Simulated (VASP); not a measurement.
# Timings for Ca: PBE and r²SCAN

The system is a periodic cell of composition Ca. A run at the r²SCAN level (3 atoms, 2×2×2 shifted k mesh) finished in 58 s in VASP, with 1 MPI rank on an Intel Xeon 6975P-C (Granite Rapids). Every run below took under a minute.

Cell: 3 atoms, space group P1, edges of 6.169, 6.152 and 6.135 Å, angles of 61.1°, 59.8° and 65.2°, 57.09 Å³ per atom. Single points with forces and stress, run with VASP 6.6.1. Settings: a 2×2×2 shifted k mesh; no spin polarisation. Hardware for each run: 1 MPI rank on an Intel Xeon 6975P-C (Granite Rapids).
- PBE (plane waves to 500 eV with PAW (Ca_sv)): 14 s; no gap, pressure 0.0 GPa, largest force 0.524 eV/Å
- r²SCAN (plane waves to 550 eV with PAW (Ca_sv); also fields on a grid): 58 s; no gap, pressure 0.3 GPa, largest force 0.540 eV/Å

No cost ratio is given, since the runs differ in settings. The forces show that the atoms are well away from equilibrium. The time of r²SCAN includes a first step with PBE, which took 14 s.

Each step of the r²SCAN run was launched with `mpirun -np 1 vasp_std > vasp.out`.

Times are wall-clock times, each measured once on a shared host, where other jobs can slow it. The 2×2×2 mesh is coarse, and a denser one would cost more. The results hold for the settings shown, and need not be converged.
